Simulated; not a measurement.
# Timings for SiNH2OF2: LDA, CCSD(T) and more

SiNH2OF2 (SMILES [NH][Si](O)(F)F) has 7 atoms, and is taken here as neutral and with spin multiplicity 2. A run at the CCSD(T)/def2-TZVPP level (194 basis functions) needed 2.8 min, on 4 threads of an AMD EPYC 7B13 (Zen 3). Every run below took under five minutes.

Neighbour distances include: Si–F 1.58 Å, Si–O 1.61 Å, Si–N 1.73 Å, O–H 0.96 Å. Single points, run with an electronic-structure code. Settings: unrestricted. Each one ran with 4 threads of an AMD EPYC 7B13 (Zen 3).

| Method | Basis | Energy (hartree) | Correlation energy (hartree) | Dipole (D) | Wall time | Notes |
| --- | --- | --- | --- | --- | --- | --- |
| LDA | def2-TZVPP (194 functions) | −617.25827 | – | – | 1.4 s |  |
| revPBE-D4 | def2-TZVPP (194 functions) | −620.50355 | – | – | 2.6 s |  |
| B97M-V | def2-TZVPP (194 functions) | −620.49487 | – | – | 8.0 s |  |
| r²SCAN-D4 | def2-TZVPP (194 functions) | −620.50716 | – | 1.70 | 4.9 s | also forces |
| HSE06-D4 | def2-TZVPP (194 functions) | −620.19969 | – | – | 3.9 s |  |
| PBE0-D4 | def2-TZVPP (194 functions) | −620.22023 | – | – | 3.2 s |  |
| r²SCAN0-D4 | def2-TZVPP (194 functions) | −620.45980 | – | – | 5.5 s |  |
| B2PLYP | def2-TZVPP (194 functions) | −620.36579 | – | – | 4.8 s | 9 frozen orbitals |
| MP2 | def2-QZVPP (358 functions) | −619.77163 | −1.10476 | – | 18 s | 9 frozen orbitals |
| RPA@PBE | def2-TZVPP (194 functions) | −620.13338 | −1.56086 | – | 5.0 s | 9 frozen orbitals |
| CCSD(T) | def2-TZVPP (194 functions) | −619.70378 | −1.06287 | – | 2.8 min | 9 frozen orbitals |

No ratio to LDA/def2-TZVPP is drawn for the higher levels, because of different settings or searches for a lower state.

The CCSD(T)/def2-TZVPP run was launched with `dft run in.yaml --threads 4 --pin off --events-out ev --progress --plain --max-ram 10444MiB`.

Each time is the wall time of a single run on a shared host, where other jobs can slow it. The program was a development build of December 2026, and later builds may differ in speed. Unless noted, its times include a search for a lower state from other starts. The results hold for the settings shown, and need not be converged.
